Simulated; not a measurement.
What PBEsol and HSE06 cost for CrZn31Se32

The system is a supercell of composition CrZn31Se32 with a charge of +3 per cell. A run at the HSE06 level (64 atoms, 1×1×1 shifted k mesh) finished in 1.9 min, on one NVIDIA GB200 GPU and 8 threads of an Arm Neoverse V2. Every run below took under five minutes.

Cell: 64 atoms, edges of 11.267 Å, angles of 90°, 22.35 Å³ per atom. Single point with forces, populations and analysis of states, run with an electronic-structure code. Settings: plane waves to 420 eV with PAW; a 1×1×1 shifted k mesh; spin-polarised; symmetry off. HSE06 took 1.9 min on one NVIDIA GB200 GPU and 8 threads of an Arm Neoverse V2. Result: largest force 0.231 eV/Å.

At one k point in this cell, the results of HSE06 may be off.

Starting cell: 64 atoms, edges of 11.267 Å, angles of 90°, 22.35 Å³ per atom. Its atoms' positions may differ from those above. Relaxation of the atoms, computed with an electronic-structure code. Further output: populations. Settings: plane waves to 420 eV with PAW; a 1×1×1 shifted k mesh; spin-polarised; symmetry off. PBEsol took 12 s on one NVIDIA GB200 GPU and 8 threads of an Arm Neoverse V2. Result: no gap, net moment 2.83 μB.

The HSE06 run was launched with:
    dft run in.yaml --threads 8 --pin off --max-ram 118750MiB --runs-dir r --events-out ev --progress --plain --backend cuda --devices 0, --max-vram 170GiB

Times are wall-clock times, each measured once on a shared host, where other jobs can slow it. Other jobs may have used the GPU too. The program was a development build of December 2026, and later builds may differ in speed. With spin, its times can include a search for a lower state. The 1×1×1 mesh is coarse, and a denser one would cost more. The results hold for the settings shown, and need not be converged.
